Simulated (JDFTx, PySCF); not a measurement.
# C2H4BrN at 3 levels of theory: results, times and hardware

The system is C2H4BrN in a periodic box. A run at the G₀W₀@PBE0 level (8 atoms, 1×1×1 k mesh) took 26 s in PySCF, on 2 threads of an AMD EPYC 7R43 (Zen 3), building on an earlier run.

Cell: 8 atoms, edges of 12.000, 14.000 and 12.000 Å, angles of 90°. Single points, run with PySCF 2.14.0. Settings: Gaussian basis def2-svp (all-electron); a 1×1×1 k mesh; no spin polarisation; integrals read from an earlier run. Hardware for each run: 2 threads of an AMD EPYC 7R43 (Zen 3).
- RPA@PBE (12 frozen bands; time includes a second solve with a finite-size correction): 38 s; correlation energy −3.462 eV/atom
- G₀W₀@PBE0 (12 frozen bands): 26 s; gap 11.61 eV

No ratio is drawn from the two times, because of a start from an earlier run. The 11.61 eV of G₀W₀@PBE0 is a quasiparticle gap; its starting point has 7.44 eV.

The cell is the same as above. Single point with forces, computed with JDFTx 1.7.0 (patched build). Settings: plane waves to 1143 eV with PseudoDojo-SR-PBE-0.5-standard with smoothed tails; a 1×1×1 k mesh; no spin polarisation. PBE result: gap 4.75 eV, largest force 0.655 eV/Å.

The forces show that the atoms are well away from equilibrium.

The G₀W₀@PBE0 run was launched with `OMP_NUM_THREADS=2 python -u run.py > log`.

Times are wall-clock times, each measured once on a host shared with other jobs, which makes it rough. Gaps lie between the cell's highest filled and lowest empty level on the k mesh. The results hold for the settings shown, and need not be converged.
